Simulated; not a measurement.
# Timings for MgSnAs2: PBE, HSE06 and more

The system is a crystal of composition MgSnAs2. A run at the HSE06 level (8 atoms, 4×2×4 k mesh) needed 1.8 min, on one NVIDIA H100 GPU and 2 threads of an AMD EPYC 7R13 (Zen 3). Every run below took under five minutes.

Cell: 8 atoms, space group Pmn2_1, edges of 4.299, 8.593 and 6.026 Å, angles of 90°, 27.82 Å³ per atom. Single points with forces, stress and bands on a path, run with an electronic-structure code. Settings: no spin polarisation.

| Method | Basis | k mesh | Gap (eV) | Pressure (GPa) | Largest force (eV/Å) | Wall time | Hardware |
| --- | --- | --- | --- | --- | --- | --- | --- |
| PBE | PAW, 420 eV | 6×4×4 | none | 1.7 | 0.200 | 40 s | 2 threads, AMD EPYC 7R13 (Zen 3) |
| r²SCAN | PAW, 500 eV | 6×4×4 | 0.25 | 0.0 | 0.001 | 35 s | 2 threads, AMD EPYC 7R13 (Zen 3) |
| HSE06 | PAW, 420 eV | 4×2×4 | 0.56 | 0.0 | 0.109 | 1.8 min | 1 × NVIDIA H100 + 2 threads, AMD EPYC 7R13 (Zen 3) |

No ratio to PBE is drawn for r²SCAN or HSE06, since the runs differ in hardware or settings.

Starting cell: 8 atoms, space group Pmn2_1, edges of 4.352, 8.671 and 6.095 Å, angles of 90°, 28.75 Å³ per atom. Relaxation of cell and atoms, computed with an electronic-structure code. Settings: plane waves to 500 eV with PAW; a 6×4×4 k mesh; no spin polarisation. r²SCAN took 2.4 min on 2 threads of an AMD EPYC 7R13 (Zen 3). Result: relaxed volume 27.82 Å³/atom, gap 0.25 eV.

The r²SCAN (relaxation) run was launched with `dft run input.yaml --threads 2 --pin off --max-ram 29491MiB --backend cpu --events-out ev --progress --plain --runs-dir out`.

Each time is the wall time of a single run on a host shared with other jobs, which makes it rough. Other jobs may have used the GPU too. The program was a development build of December 2026, and later builds may differ in speed. Gaps are read on the k mesh, which can miss the band edges. Results belong to these settings; their convergence is not shown here.
